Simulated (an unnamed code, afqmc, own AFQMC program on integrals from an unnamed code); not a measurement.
How long does CCSDT(Q) take for WB?

WB has 2 atoms, and is taken here as neutral and with spin multiplicity 2. A run at the CCSDT(Q)/def2-TZVPP level (87 basis functions) finished in 29 s in the unnamed code, on one NVIDIA H100 GPU and 2 threads of an AMD EPYC 7R13 (Zen 3).

Neighbour distances: W–B 1.85 Å. Single points, run with the unnamed code. Settings: def2-TZVPP (87 functions); core potential.

Method    Energy (hartree)  Correlation energy (hartree)  Wall time  Hardware                                            Notes
PBE       −91.68720         –                             34 s       1 thread, AMD EPYC 7R13 (Zen 3)                     unrestricted
revPBE    −91.76348         –                             38 s       1 thread, AMD EPYC 7R13 (Zen 3)                     unrestricted
r²SCAN    −91.70808         –                             86 s       1 thread, AMD EPYC 7R13 (Zen 3)                     unrestricted
HF        −90.86418         –                             19 s       1 thread, AMD EPYC 7R13 (Zen 3)                     unrestricted
B3LYP     −91.71050         –                             34 s       1 thread, AMD EPYC 7R13 (Zen 3)                     unrestricted
PBE0      −91.63574         –                             44 s       1 thread, AMD EPYC 7R13 (Zen 3)                     unrestricted
ωB97M-V   −91.56756         –                             2.0 min    1 thread, AMD EPYC 7R13 (Zen 3)                     unrestricted
B2PLYP    −91.46522         –                             69 s       1 thread, AMD EPYC 7R13 (Zen 3)                     5 frozen orbitals; unrestricted
RPA@PBE   −91.25123         −0.42944                      49 s       1 thread, AMD EPYC 7R13 (Zen 3)                     5 frozen orbitals; unrestricted
CCSD(T)   −91.11386         −0.31401                      59 s       1 thread, AMD EPYC 7R13 (Zen 3)                     5 frozen orbitals; restricted open-shell
CCSDT(Q)  −91.12112         −0.32127                      29 s       1 × NVIDIA H100 + 2 threads, AMD EPYC 7R13 (Zen 3)  5 frozen orbitals; restricted open-shell

No ratio to PBE is drawn for the higher levels, because of different hardware or settings or searches for a lower state. ⟨S²⟩ of the unrestricted determinant reaches 2.94, against 0.75 for a pure spin state. CCSDT(Q) lies 7.26 millihartree below CCSD(T). The T1 diagnostic reaches 0.058, so coupled cluster is less dependable here than usual.

Another geometry was used too. Neighbour distances: W–B 1.71 Å. The geometry need not be a minimum. Single point, computed with afqmc (an in-house AFQMC program). Settings: def2-SVP (46 functions); unrestricted; 9 correlated electrons; integrals made beforehand. AFQMC/HF (phaseless, with the HF trial state; statistical error 2.64 millihartree) result: energy −91.00614 hartree.

The CCSDT(Q)/def2-TZVPP run was launched with:
    dft run in.yaml --threads 2 --pin off --events-out ev --progress --plain --max-ram 16896MiB --backend cuda --devices 0, --max-vram 18GiB

Each time is the wall time of a single run on a host shared with other jobs, which makes it rough. Other jobs may have used the GPU too. The unnamed code was a development build of December 2026, and later builds may differ in speed. Unless noted, its times include a search for a lower state from other starts. The results hold for the settings shown, and need not be converged.
